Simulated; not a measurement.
# How long does MP2 take for C12H10O2S?

C12H10O2S (SMILES O=S(=O)(c1ccccc1)c1ccccc1) has 25 atoms, and is taken here as neutral and with spin multiplicity 1. A run at the MP2/def2-SVP level (264 basis functions) needed 15 s, on 4 threads of an Arm Neoverse V1, building on an earlier run.

Neighbour distances: S–O 1.47 Å, C–S 1.80 Å, C–C 1.40 Å, C–H 1.09 Å. Single points, run with an electronic-structure code. Settings: no search from other starts. Hardware for each run: 4 threads of an Arm Neoverse V1.
- PBE-D4 (def2-TZVP, 531 functions; started from an earlier run): 16 s; energy −1011.28071 hartree, HOMO–LUMO gap 4.06 eV
- r²SCAN-D4 (def2-TZVP, 531 functions; started from an earlier run; also forces): 34 s; energy −1011.81350 hartree, HOMO–LUMO gap 4.40 eV, dipole 5.15 D
- HF (6-31G, 159 functions): 3.4 s; energy −1006.96026 hartree, HOMO–LUMO gap 11.98 eV
- B3LYP-D4 (6-31G, 159 functions): 6.5 s; energy −1011.57553 hartree, HOMO–LUMO gap 5.99 eV
- PBE0-D4 (def2-TZVP, 531 functions; started from an earlier run; also forces): 73 s; energy −1011.33707 hartree, HOMO–LUMO gap 5.93 eV, dipole 5.25 D
- MP2 (def2-SVP, 264 functions; 19 frozen orbitals; started from an earlier run): 15 s; energy −1008.88653 hartree, correlation energy −2.06770 hartree

On like hardware and at like settings, B3LYP-D4/6-31G took about 1.9 times as long as HF/6-31G. No ratio to HF/6-31G is drawn for PBE0-D4/def2-TZVP or MP2/def2-SVP, since the runs differ in settings.

The MP2/def2-SVP run was launched with `dft run in.yaml --threads 4 --pin off --events-out ev --progress --plain --max-ram 6963MiB`.

Each time is the wall time of a single run on a host shared with other jobs, which makes it rough. The program was a development build of December 2026, and later builds may differ in speed. The results hold for the settings shown, and need not be converged.
